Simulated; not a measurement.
# Timings for CH9Ge2OP: r²SCAN, CCSD(T) and more

CH9Ge2OP (SMILES [CH3][GeH]([PH2])[O][GeH3]) has 14 atoms, and is taken here as neutral and with spin multiplicity 1. A run at the CCSD(T)/def2-SVP level (155 basis functions) finished in 48 s, on 4 threads of an Arm Neoverse V1. Every run below took under a minute.

Neighbour distances include: Ge–P 2.36 Å, Ge–O 1.78 to 1.79 Å, Ge–C 1.97 Å, Ge–H 1.54 to 1.55 Å. Single points, computed with an electronic-structure code. Hardware for each run: 4 threads of an Arm Neoverse V1.
- MP2 (def2-TZVPP, 326 functions; 25 frozen orbitals): 11 s; energy −4610.65176 hartree, correlation energy −1.09496 hartree
- CCSD(T) (def2-SVP, 155 functions; 25 frozen orbitals): 48 s; energy −4609.76253 hartree, correlation energy −0.99635 hartree

No ratio is drawn from the two times, since the runs differ in settings.

Another geometry was used too. Neighbour distances include: Ge–P 2.31 Å, Ge–O 1.73 to 1.78 Å, Ge–C 1.98 Å, Ge–H 1.50 to 1.53 Å. Single point, run with an electronic-structure code. Settings: def2-SVP (155 functions); no search from other starts. r²SCAN-D4 took 2.5 s on 4 threads of an Arm Neoverse V1. Result: energy −4613.32140 hartree.

The CCSD(T)/def2-SVP run was launched with `dft run input.yaml --threads 4 --pin off --max-ram 7830MiB --events-out events.jsonl --progress --plain --runs-dir runs`.

Each time is the wall time of a single run on a shared host, where other jobs can slow it. The times of the program are those of a development build of December 2026. Unless noted, its times include a search for a lower state from other starts. Results belong to these settings; their convergence is not shown here.
